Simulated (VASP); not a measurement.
# The cost of calculations on O

The system is a crystal of composition O. A run at the r²SCAN level (2 atoms, 24×24×24 k mesh) needed 9.3 min in VASP, with 1 MPI rank on an AMD EPYC (Zen 5).

Cell: 2 atoms, space group I4_1/amd, edges of 2.852 Å, angles of 105.1°, 105.1° and 118.6°, 8.76 Å³ per atom. Single points with forces and stress, computed with VASP 6.6.1. Settings: a 24×24×24 k mesh; no spin polarisation.
- PBE (plane waves to 520 eV with PAW (O); also fields on a grid): 1.9 min with 1 MPI rank on an Intel Xeon Platinum 8259CL (Cascade Lake); no gap, pressure −0.1 GPa
- r²SCAN (plane waves to 660 eV with PAW (O)): 9.3 min with 1 MPI rank on an AMD EPYC (Zen 5); no gap, pressure −7.3 GPa

No ratio is drawn from the two times, since the runs differ in hardware and settings. The time of r²SCAN includes a first step with PBE, which took 2.0 min.

Each step of the r²SCAN run was launched with `mpirun -np 1 vasp_std > vasp.out`.

Times are wall-clock times, each measured once on a shared host, where other jobs can slow it. Results belong to these settings; their convergence is not shown here.
